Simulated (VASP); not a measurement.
# What PBEsol and r²SCAN cost for YbH3

The system is a crystal of composition YbH3. A run at the r²SCAN level (4 atoms, 12×12×12 k mesh) took 12 min in VASP, with 1 MPI rank on an Intel Xeon.

Cell: 4 atoms, space group Pm-3m, edges of 4.135 Å, angles of 90°, 17.68 Å³ per atom. Single point, run with VASP 6.6.1. Settings: plane waves to 600 eV with PAW (H, Yb); a 6×6×6 k mesh; no spin polarisation. PBEsol took 61 s with 1 MPI rank on an AMD EPYC (Zen 5). Result: no gap, pressure 0.0 GPa.

Another cell: 4 atoms, space group Pm-3m, edges of 4.138 Å, angles of 90°, 17.71 Å³ per atom. Single point with fields on a grid, run with VASP 6.6.1. Settings: plane waves to 800 eV with PAW (H, Yb); a 12×12×12 k mesh; no spin polarisation. r²SCAN took 12 min with 1 MPI rank on an Intel Xeon. Result: no gap, pressure 0.1 GPa.

The time of r²SCAN includes a first step with PBE, which took 4.9 min.

Each step of the r²SCAN run was launched with `mpirun -np 1 vasp_std > vasp.out`.

Times are wall-clock times, each measured once on a host shared with other jobs, which makes it rough. The results hold for the settings shown, and need not be converged.
